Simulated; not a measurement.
How long does CCSD(T) take for SiH2O2?

SiH2O2 has 5 atoms, and is taken here with a charge of +1 and with spin multiplicity 4, which need not be its ground state. A run at the CCSD(T)/cc-pVDZ level (56 basis functions) finished in 34 s, on 1 thread of an AMD EPYC 7R13 (Zen 3). Every run below took under a minute.

Neighbour distances: Si–O 1.65 Å, Si–H 1.49 Å. Single points, computed with an electronic-structure code. Settings: cc-pVDZ (56 functions); unrestricted. Each run used 1 thread of an AMD EPYC 7R13 (Zen 3).

Method   Energy (hartree)  Correlation energy (hartree)  Wall time  Notes
LDA      −438.35386        –                             3.3 s
PBE      −440.31801        –                             9.0 s
r²SCAN   −440.52685        –                             16 s
HF       −439.38013        –                             4.8 s
B3LYP    −440.63323        –                             6.0 s
PBE0     −440.32948        –                             7.0 s
ωB97M-V  −440.53780        –                             35 s
B2PLYP   −440.35104        –                             21 s       7 frozen orbitals
RPA@PBE  −439.99370        −0.72681                      17 s       7 frozen orbitals
CCSD(T)  −439.78159        −0.40146                      34 s       7 frozen orbitals

No ratio to PBE is drawn for the higher levels, because of searches for a lower state. The T1 diagnostic reaches 0.055, so coupled cluster is less dependable here than usual.

The CCSD(T) run was launched with:
    dft run in.yaml --threads 1 --pin off --events-out ev --progress --plain --max-ram 4096MiB --backend cpu

Each time is the wall time of a single run on a host shared with other jobs, which makes it rough. The program was a development build of December 2026, and later builds may differ in speed. Unless noted, its times include a search for a lower state from other starts. The results hold for the settings shown, and need not be converged.
